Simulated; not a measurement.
# How long does CCSD(T) take for C2H6BN?

C2H6BN has 10 atoms, and is taken here as neutral and with spin multiplicity 1. A run at the CCSD(T)/def2-TZVPP level (208 basis functions) took 71 s, on 2 threads of an Intel Xeon Platinum 8375C (Ice Lake). Every run below took under five minutes.

Neighbour distances include: C–N 1.32 Å, B–C 1.45 to 1.52 Å, N–H 1.01 Å, C–H 1.09 Å. Single points, run with an electronic-structure code. Settings: def2-TZVPP (208 functions). Each one ran with 2 threads of an Intel Xeon Platinum 8375C (Ice Lake).
- PBE-D4: 3.2 s; energy −159.22468 hartree
- r²SCAN-D4: 5.5 s; energy −159.33865 hartree
- B3LYP-D4: 3.5 s; energy −159.45895 hartree
- PBE0-D4: 4.0 s; energy −159.23791 hartree, HOMO–LUMO gap 4.13 eV
- ωB97M-V: 10 s; energy −159.34920 hartree
- CCSD(T) (4 frozen orbitals): 71 s; energy −159.07792 hartree, correlation energy −0.71708 hartree

With matching settings and hardware, r²SCAN-D4 took about 1.7 times as long as PBE-D4, ωB97M-V about 3.1 times and CCSD(T) about 22 times.

The CCSD(T) run was launched with `dft run in.yaml --threads 2 --pin off --events-out ev --progress --plain --max-ram 4352MiB`.

Times are wall-clock times, each measured once on a host shared with other jobs, which makes it rough. The times of the program are those of a development build of December 2026. Unless noted, its times include a search for a lower state from other starts. Results belong to these settings; their convergence is not shown here.
